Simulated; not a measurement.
# What HF and r²SCAN cost for CH7InN2O

CH7InN2O (SMILES NC[O][InH][NH2]) has 12 atoms, and is taken here as neutral and with spin multiplicity 1. A run at the r²SCAN-D4/def2-SVP level (117 basis functions) needed 2.3 s, on 2 threads of an AMD EPYC 7R43 (Zen 3). Every run below took under ten seconds.

Neighbour distances include: In–O 1.98 Å, In–N 2.06 Å, C–O 1.40 Å, C–N 1.44 Å. Single points, computed with an electronic-structure code. Hardware for each run: 2 threads of an AMD EPYC 7R43 (Zen 3).
- r²SCAN-D4 (def2-SVP, 117 functions; no search from other starts; core potential): 2.3 s; energy −416.93895 hartree, HOMO–LUMO gap 3.95 eV
- HF (STO-3G, 54 functions): 0.71 s; energy −5905.68520 hartree

No cost ratio is given, since the runs differ in settings.

The r²SCAN-D4/def2-SVP run was launched with `dft run input.yaml --threads 2 --pin off --max-ram 5220MiB --events-out events.jsonl --progress --plain --runs-dir runs`.

Times are wall-clock times, each measured once on a host shared with other jobs, which makes it rough. The times of the program are those of a development build of December 2026. Unless noted, its times include a search for a lower state from other starts. The results hold for the settings shown, and need not be converged.
